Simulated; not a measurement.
# How long does PBE0 take for C24H66O20Sn12?

C24H66O20Sn12 has 122 atoms, and is taken here with a charge of +2 and with spin multiplicity 1. A run at the PBE0-D4/def2-SVP level (1258 basis functions) needed 23 s, on one NVIDIA H100 GPU and 11 threads of an AMD EPYC 7R13 (Zen 3), building on an earlier run. Every run below took under a minute.

Neighbour distances include: Sn–Sn 3.26 to 3.39 Å, Sn–O 2.06 to 2.16 Å, Sn–C 2.14 to 2.15 Å, C–C 1.52 Å. Single points, computed with an electronic-structure code. Settings: def2-SVP (1258 functions); no search from other starts; density fitting; core potential; started from an earlier run. Hardware for each run: one NVIDIA H100 GPU and 11 threads of an AMD EPYC 7R13 (Zen 3).

| Method | Energy (hartree) | HOMO–LUMO gap (eV) | Wall time | Notes |
| --- | --- | --- | --- | --- |
| PBE-D4 | −5026.35086 | 3.39 | 13 s | also forces |
| r²SCAN-D4 | −5028.86329 | 3.82 | 11 s |  |
| PBE0-D4 | −5026.60880 | 5.39 | 23 s | also forces |
| r²SCANh-D4 | −5028.59166 | 4.56 | 17 s |  |

No ratio to PBE-D4 is drawn for r²SCAN-D4, PBE0-D4 or r²SCANh-D4, because of different settings or a start from an earlier run.

The PBE0-D4 run was launched with `dft run in.yaml --threads 11 --pin off --events-out ev --progress --plain --max-ram 174080MiB --backend cuda --devices 0, --max-vram 75GiB`.

Each time is the wall time of a single run on a shared host, where other jobs can slow it. The times of the program are those of a development build of December 2026. Results belong to these settings; their convergence is not shown here.
